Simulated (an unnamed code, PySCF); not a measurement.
# What r²SCAN and MP2 cost for CH12Si4

CH12Si4 (SMILES C[SiH]([SiH3])[SiH2][SiH3]) has 17 atoms, and is taken here as neutral and with spin multiplicity 1. A run at the MP2/def2-TZVPP level (367 basis functions) took 9.0 s in the unnamed code, on 4 threads of an Arm Neoverse V1.

Neighbour distances: Si–Si 2.35 Å, Si–C 1.89 Å, Si–H 1.50 Å, C–H 1.10 Å. Single points, computed with the unnamed code. Hardware for each run: 4 threads of an Arm Neoverse V1.
- MP2 (def2-TZVPP, 367 functions; 21 frozen orbitals): 9.0 s; energy −1201.33131 hartree, correlation energy −0.69092 hartree
- CCSD(T) (def2-SVP, 146 functions; 21 frozen orbitals): 14 s; energy −1200.86211 hartree, correlation energy −0.67492 hartree

No cost ratio is given, since the runs differ in settings.

Neighbour distances: Si–Si 2.35 Å, Si–C 1.89 Å, Si–H 1.50 Å, C–H 1.10 Å. NMR calculation, computed with PySCF 2.14.0 (with in-house routines). Settings: pcSseg-1 (173 functions); density fitting; continuum solvent, tetrahydrofuran; PBE0. Result: mean C shielding 193.5 ppm, mean H shielding 28.48 ppm, HOMO–LUMO gap 7.18 eV.

Another geometry was used too. Neighbour distances: Si–Si 2.31 to 2.34 Å, Si–C 1.91 Å, Si–H 1.46 to 1.48 Å, C–H 1.09 Å. Single point, run with the unnamed code. Settings: def2-SVP (146 functions); no search from other starts. r²SCAN-D4 took 2.2 s on 4 threads of an Arm Neoverse V1. Result: energy −1202.75785 hartree.

The MP2/def2-TZVPP run was launched with `dft run input.yaml --threads 4 --pin off --max-ram 7830MiB --events-out events.jsonl --progress --plain --runs-dir runs`.

Times are wall-clock times, each measured once on a shared host, where other jobs can slow it. The times of the unnamed code are those of a development build of December 2026. Unless noted, its times include a search for a lower state from other starts. The results hold for the settings shown, and need not be converged.
